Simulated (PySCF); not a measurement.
# CH11PSSi3: results and run times by method

CH11PSSi3 (SMILES CS[SiH]([SiH3])[SiH2]P) has 17 atoms, and is taken here as neutral and with spin multiplicity 1. A TDDFT calculation at the B3LYP/def2-SVPD level (231 basis functions) finished in 95 s in PySCF, on 1 thread of an Arm Neoverse N1. Every run below took under five minutes.

Neighbour distances include: Si–S 2.17 Å, Si–P 2.24 Å, Si–Si 2.32 to 2.34 Å, C–S 1.82 Å. TDDFT calculation with polarisability and fields on a grid, run with PySCF 2.14.0 (with in-house routines). Settings: def2-SVPD (231 functions); density fitting. B3LYP (8 singlets and 3 triplets) took 95 s on 1 thread of an Arm Neoverse N1. Result: lowest singlet excitation 4.47 eV, HOMO–LUMO gap 5.39 eV.

The geometry is the same as above. NMR calculation with field gradients, run with PySCF 2.14.0 (with in-house routines). Settings: pcSseg-1 (192 functions); density fitting. PBE0 took 59 s on 1 thread of an Arm Neoverse N1. Result: mean C shielding 167.5 ppm, mean H shielding 28.76 ppm, HOMO–LUMO gap 5.75 eV.

Times are wall-clock times, each measured once on a shared host, where other jobs can slow it. The results hold for the settings shown, and need not be converged.
